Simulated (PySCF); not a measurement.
# The cost of calculations on ZrSiNH4I3

ZrSiNH4I3 has 10 atoms, and is taken here as neutral and with spin multiplicity 1. A run at the CCSD(T)/def2-SVP level (161 basis functions) finished in 3.7 min in PySCF, on 8 threads of an Intel Xeon 6975P-C (Granite Rapids). Every run below took under five minutes.

Neighbour distances include: Zr–I 2.69 to 2.70 Å, Zr–Si 3.26 Å, Zr–N 1.99 Å, Si–N 1.74 Å. Single points, computed with PySCF 2.14.0. Settings: density fitting; core potential. Each one ran with 8 threads of an Intel Xeon 6975P-C (Granite Rapids).

| Method | Basis | Energy (hartree) | Correlation energy (hartree) | HOMO–LUMO gap (eV) | Dipole (D) | Wall time | Notes |
| --- | --- | --- | --- | --- | --- | --- | --- |
| PBE-D4 | def2-TZVPP (335 functions) | −1286.91842 | – | 3.28 | 2.31 | 18 s |  |
| SVWN5 | def2-TZVPP (335 functions) | −1284.20613 | – | 3.24 | 2.38 | 13 s |  |
| r²SCAN-D4 | def2-TZVPP (335 functions) | −1287.47564 | – | 3.71 | 2.42 | 29 s |  |
| B3LYP-D4 | def2-TZVPP (335 functions) | −1287.49916 | – | 4.68 | 2.40 | 20 s |  |
| PBE0-D4 | def2-TZVPP (335 functions) | −1287.00304 | – | 5.09 | 2.41 | 17 s |  |
| ωB97M-V | def2-TZVPP (335 functions) | −1286.96466 | – | 9.00 | 2.52 | 68 s |  |
| PBE-QIDH | def2-TZVPP (335 functions) | −1286.39217 | – | – | – | 19 s | 18 frozen orbitals |
| MP2 | def2-TZVPP (335 functions) | −1284.74555 | −2.18805 | – | – | 8.7 s | 18 frozen orbitals |
| CCSD(T) | def2-SVP (161 functions) | −1283.29223 | −0.95053 | – | – | 3.7 min | 18 frozen orbitals |

With matching settings and hardware, ωB97M-V/def2-TZVPP took about 3.7 times as long as PBE-D4/def2-TZVPP, PBE-QIDH/def2-TZVPP about as long and MP2/def2-TZVPP about 0.48 times. A ratio under one can come from fewer iterations or a quieter host. No ratio to PBE-D4/def2-TZVPP is drawn for CCSD(T)/def2-SVP, since the runs differ in settings.

The CCSD(T)/def2-SVP run was launched with `python input.py`.

Each time is the wall time of a single run on a host shared with other jobs, which makes it rough. Results belong to these settings; their convergence is not shown here.
